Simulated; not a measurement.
# C2H5ISn at 2 levels of theory: results, times and hardware

C2H5ISn has 9 atoms, and is taken here as neutral and with spin multiplicity 1. A run at the r²SCAN-D4/def2-SVP level (105 basis functions) needed 1.5 s, on 2 threads of an Intel Xeon Platinum 8488C (Sapphire Rapids). Every run below took under ten seconds.

Neighbour distances: Sn–I 2.70 Å, C–C 1.33 Å, Sn–H 1.87 Å, C–H 1.08 Å. No bond of normal length joins C2H4 and SnHI, which come within 2.85 Å. Single points, computed with an electronic-structure code. Each run used 2 threads of an Intel Xeon Platinum 8488C (Sapphire Rapids).

| Method | Basis | Energy (hartree) | Wall time | Notes |
| --- | --- | --- | --- | --- |
| r²SCAN-D4 | def2-SVP (105 functions) | −591.31141 | 1.5 s | no search from other starts; core potential |
| HF | STO-3G (69 functions) | −12891.66448 | 1.0 s |  |

No ratio is drawn from the two times, since the runs differ in settings.

The r²SCAN-D4/def2-SVP run was launched with `dft run input.yaml --threads 2 --pin off --max-ram 4350MiB --events-out events.jsonl --progress --plain --runs-dir runs`.

Times are wall-clock times, each measured once on a host shared with other jobs, which makes it rough. The program was a development build of December 2026, and later builds may differ in speed. Unless noted, its times include a search for a lower state from other starts. The results hold for the settings shown, and need not be converged.
